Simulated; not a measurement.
The cost of calculations on MnGa

The system is a crystal of composition MnGa. A relaxation of cell and atoms at the r²SCAN level (2 atoms, 18×18×10 k mesh) needed 19 min, on 1 thread of an Arm Neoverse N1.

Starting cell: 2 atoms, space group P-6m2, edges of 2.747, 2.747 and 4.119 Å, angles of 90°, 90° and 120°, 13.46 Å³ per atom. Relaxations of cell and atoms, computed with an electronic-structure code. Further output: populations and fields on a grid. Settings: spin-polarised.

Method  Basis        k mesh    Relaxed volume (Å³/atom)  Gap (eV)  Net moment (μB)  Wall time  Hardware
PBE     PAW, 420 eV  24×24×14  13.29                     none      1.87             5.4 min    1 thread, Arm Neoverse V2
PBEsol  PAW, 420 eV  18×18×10  12.61                     none      1.67             2.3 min    1 thread, Arm Neoverse V2
r²SCAN  PAW, 500 eV  18×18×10  14.67                     none      3.27             19 min     1 thread, Arm Neoverse N1

No ratio to PBE is drawn for r²SCAN, since the runs differ in hardware and settings.

The r²SCAN run was launched with:
    dft run input.yaml --threads 1 --pin off --max-ram 2560MiB --backend cpu --events-out ev --progress --plain --runs-dir out

Times are wall-clock times, each measured once on a shared host, where other jobs can slow it. The times of the program are those of a development build of December 2026. With spin, its times can include a search for a lower state. Some runs may not have reached the lowest state. The results hold for the settings shown, and need not be converged.
